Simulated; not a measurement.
Timings for Ti8HO15: PBE, HSE06 and more

The system is a supercell of composition Ti8HO15 with a charge of +1 per cell. A run at the HSE06 level (24 atoms, 1×1×1 shifted k mesh) finished in 24 s, on 8 threads of an Arm Neoverse V1, building on an earlier run. Every run below took under a minute.

Cell: 24 atoms, edges of 7.597, 7.597 and 5.545 Å, angles of 110°, 110° and 90°, 11.67 Å³ per atom. Single points with forces, computed with an electronic-structure code. Settings: a 1×1×1 shifted k mesh; no spin polarisation. Hardware for each run: 8 threads of an Arm Neoverse V1.

Method  Basis                         Gap (eV)  Largest force (eV/Å)  Wall time  Notes
PBE     PAW (an earlier set), 550 eV  2.82      0.016                 2.6 s
r²SCAN  PAW (an earlier set), 500 eV  3.19      0.141                 4.7 s
HSE06   PAW (an earlier set), 420 eV  4.38      0.347                 24 s       started from an earlier run; also populations and analysis of states

No ratio to PBE is drawn for r²SCAN or HSE06, since the runs differ in settings.

The HSE06 run was launched with:
    dft run input.yaml --threads 8 --pin off --max-ram 19783MiB --backend cpu --events-out ev --progress --plain --runs-dir out

Each time is the wall time of a single run on a host shared with other jobs, which makes it rough. The times of the program are those of a development build of December 2026. Gaps lie between the cell's highest filled and lowest empty level on the k mesh. The 1×1×1 mesh is coarse, and a denser one would cost more. The results hold for the settings shown, and need not be converged.
